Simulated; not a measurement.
# Timings for C2H5AlB: HF and r²SCAN

C2H5AlB (SMILES BC=[CH][AlH+]) has 9 atoms, and is taken here with a charge of +1 and with spin multiplicity 1. A run at the r²SCAN-D4/def2-SVP level (85 basis functions) needed 2.8 s, on 2 threads of an Intel Xeon at 2.5 GHz (Skylake/Cascade Lake). Every run below took under ten seconds.

Neighbour distances include: Al–C 1.94 Å, C–C 1.35 Å, B–C 1.54 Å, Al–H 1.55 Å. Single points, computed with an electronic-structure code. Each one ran with 2 threads of an Intel Xeon at 2.5 GHz (Skylake/Cascade Lake).

| Method | Basis | Energy (hartree) | Wall time | Notes |
| --- | --- | --- | --- | --- |
| r²SCAN-D4 | def2-SVP (85 functions) | −345.89025 | 2.8 s | no search from other starts |
| HF | STO-3G (29 functions) | −340.88265 | 0.46 s |  |

No ratio is drawn from the two times, since the runs differ in settings.

The r²SCAN-D4/def2-SVP run was launched with `dft run input.yaml --threads 2 --pin off --max-ram 4350MiB --events-out events.jsonl --progress --plain --runs-dir runs`.

Times are wall-clock times, each measured once on a shared host, where other jobs can slow it. The times of the program are those of a development build of December 2026. Unless noted, its times include a search for a lower state from other starts. The results hold for the settings shown, and need not be converged.
